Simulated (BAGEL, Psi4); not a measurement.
# BSiNH5 at 4 levels of theory: results, times and hardware

BSiNH5 has 8 atoms, and is taken here with a charge of −1 and with spin multiplicity 1. A run at the CCSD/6-311+G** level (104 basis functions) finished in 26 s in Psi4, on 1 thread of an AMD EPYC 9R45 (Zen 5). Every run below took under a minute.

Neighbour distances: Si–N 1.71 Å, B–N 1.34 Å, Si–H 1.48 to 1.49 Å, B–H 1.21 Å. Single points, run with BAGEL 1.2.2. Settings: 6-311+G** (104 functions); density fitting with qzvpp-jkfit. Each one ran with 1 thread of an Arm Neoverse V1.
- HF: 1.1 s; energy −371.01506 hartree, HOMO–LUMO gap 7.35 eV
- B3LYP: 8.4 s; energy −372.20159 hartree, HOMO–LUMO gap 3.06 eV
- PBE0: 9.0 s; energy −371.93193 hartree, HOMO–LUMO gap 3.44 eV

No ratio to HF is drawn for B3LYP or PBE0, because of a very short run. The highest filled level lies above zero in at least one run, where the extra charge is then held only by the finite basis.

The geometry is the same as above. Single point, run with Psi4 1.11. Settings: 6-311+G** (104 functions). CCSD (7 frozen orbitals) took 26 s on 1 thread of an AMD EPYC 9R45 (Zen 5). Result: energy −371.44440 hartree, correlation energy −0.42931 hartree.

The CCSD run was launched with `psi4 input.in input.out -n 1`.

Each time is the wall time of a single run on a shared host, where other jobs can slow it. Results belong to these settings; their convergence is not shown here.
